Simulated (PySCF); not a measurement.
# C5H10OS2 at 2 levels of theory: results, times and hardware

C5H10OS2 (SMILES COC1SCCCS1) has 18 atoms, and is taken here as neutral and with spin multiplicity 1. An NMR calculation at the PBE0/pcSseg-1 level (200 basis functions) needed 37 s in PySCF, on 1 thread of an Arm Neoverse V2.

Neighbour distances: C–S 1.81 to 1.84 Å, C–O 1.38 to 1.41 Å, C–C 1.52 Å, C–H 1.09 to 1.10 Å. NMR calculations, run with PySCF 2.14.0 (with in-house routines). Settings: pcSseg-1 (200 functions); density fitting. Each run used 1 thread of an Arm Neoverse V2.

| Method | Mean C shielding (ppm) | Mean H shielding (ppm) | HOMO–LUMO gap (eV) | Wall time | Notes |
| --- | --- | --- | --- | --- | --- |
| HCTH407 | 132.5 | 28.36 | 4.51 | 28 s | continuum solvent, cyclohexane |
| PBE0 | 137.9 | 28.55 | 6.60 | 37 s | also field gradients |

No cost ratio is given, since the runs differ in settings.

Each time is the wall time of a single run on a shared host, where other jobs can slow it. The results hold for the settings shown, and need not be converged.
